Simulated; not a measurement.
The cost of calculations on Ga31SiP32

The system is a supercell of composition Ga31SiP32. A run at the HSE06 level (64 atoms, 1×1×1 shifted k mesh) finished in 67 s, on one NVIDIA GB300 GPU and 8 threads of an Arm Neoverse V2. Every run below took under five minutes.

Cell: 64 atoms, edges of 10.877 Å, angles of 90°, 20.11 Å³ per atom. Single point with forces, populations and analysis of states, run with an electronic-structure code. Settings: plane waves to 420 eV with PAW; a 1×1×1 shifted k mesh; spin-polarised; symmetry off. HSE06 took 67 s on one NVIDIA GB300 GPU and 8 threads of an Arm Neoverse V2. Result: largest force 0.101 eV/Å.

At one k point in this cell, the results of HSE06 may be off.

Starting cell: 64 atoms, edges of 10.877 Å, angles of 90°, 20.11 Å³ per atom. Its atoms' positions may differ from those above. Relaxation of the atoms, run with an electronic-structure code. Further output: populations. Settings: plane waves to 420 eV with PAW; a 1×1×1 shifted k mesh; spin-polarised; symmetry off. PBEsol took 10 s on one NVIDIA GB300 GPU and 8 threads of an Arm Neoverse V2. Result: gap 0.14 eV, net moment 1.00 μB.

The HSE06 run was launched with:
    dft run in.yaml --threads 8 --pin off --max-ram 118750MiB --runs-dir r --events-out ev --progress --plain --backend cuda --devices 0,

Times are wall-clock times, each measured once on a shared host, where other jobs can slow it. Other jobs may have used the GPU too. The times of the program are those of a development build of December 2026. With spin, its times can include a search for a lower state. Gaps lie between the cell's highest filled and lowest empty level on the k mesh. Results belong to these settings; their convergence is not shown here.
